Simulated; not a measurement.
# How long does r²SCAN take for CH3ClSi3?

CH3ClSi3 (SMILES Cl[Si]1=[Si]=[SiH]C1) has 8 atoms, and is taken here as neutral and with spin multiplicity 1. A run at the r²SCAN-D4/def2-SVP level (101 basis functions) took 2.6 s, on 2 threads of an Arm Neoverse V1. Every run below took under ten seconds.

Neighbour distances include: Si–Cl 2.18 Å, Si–Si 2.22 to 2.50 Å, Si–C 1.92 to 1.93 Å, Si–H 1.49 Å. Single points, computed with an electronic-structure code. Hardware for each run: 2 threads of an Arm Neoverse V1.

| Method | Basis | Energy (hartree) | Wall time | Notes |
| --- | --- | --- | --- | --- |
| r²SCAN-D4 | def2-SVP (101 functions) | −1367.92711 | 2.6 s | no search from other starts |
| HF | STO-3G (44 functions) | −1350.41340 | 0.30 s |  |

No ratio is drawn from the two times, since the runs differ in settings.

The r²SCAN-D4/def2-SVP run was launched with `dft run input.yaml --threads 2 --pin off --max-ram 4350MiB --events-out events.jsonl --progress --plain --runs-dir runs`.

Each time is the wall time of a single run on a host shared with other jobs, which makes it rough. The times of the program are those of a development build of December 2026. Unless noted, its times include a search for a lower state from other starts. Results belong to these settings; their convergence is not shown here.
